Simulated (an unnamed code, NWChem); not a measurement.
# Si2H2OF2 at 3 levels of theory: results, times and hardware

Si2H2OF2 has 7 atoms, and is taken here as neutral and with spin multiplicity 1. A run at the MP2/6-31+G* level (102 basis functions) finished in NWChem, on 1 thread of an AMD EPYC 9R45 (Zen 5).

Neighbour distances: Si–F 1.63 Å, Si–O 1.51 Å, Si–H 1.45 Å. No bond of normal length joins SiF2 and SiH2O, which come within 2.38 Å. Single points, computed with the unnamed code. Hardware for each run: 1 thread of an AMD EPYC 7R43 (Zen 3).

| Method | Basis | Energy (hartree) | HOMO–LUMO gap (eV) | Wall time | Notes |
| --- | --- | --- | --- | --- | --- |
| r²SCAN-D4 | def2-SVP (88 functions) | −854.59419 | 2.72 | 2.3 s | no search from other starts |
| HF | STO-3G (35 functions) | −842.21970 | – | 0.28 s |  |

No ratio is drawn from the two times, since the runs differ in settings.

Another geometry was used too. Neighbour distances: Si–F 1.60 Å, Si–O 1.52 Å, Si–H 1.49 Å. No bond of normal length joins SiF2 and SiH2O, which come within 3.33 Å. Single point, computed with NWChem 7.3.0. Settings: 6-31+G* (102 functions), MP2 (13 frozen orbitals). Result: energy −853.51222 hartree, correlation energy −0.70125 hartree.

The MP2/6-31+G* run was launched with `nwchem work.nw > work.out`.

Each time is the wall time of a single run on a shared host, where other jobs can slow it. The unnamed code was a development build of December 2026, and later builds may differ in speed. Unless noted, its times include a search for a lower state from other starts. Results belong to these settings; their convergence is not shown here.
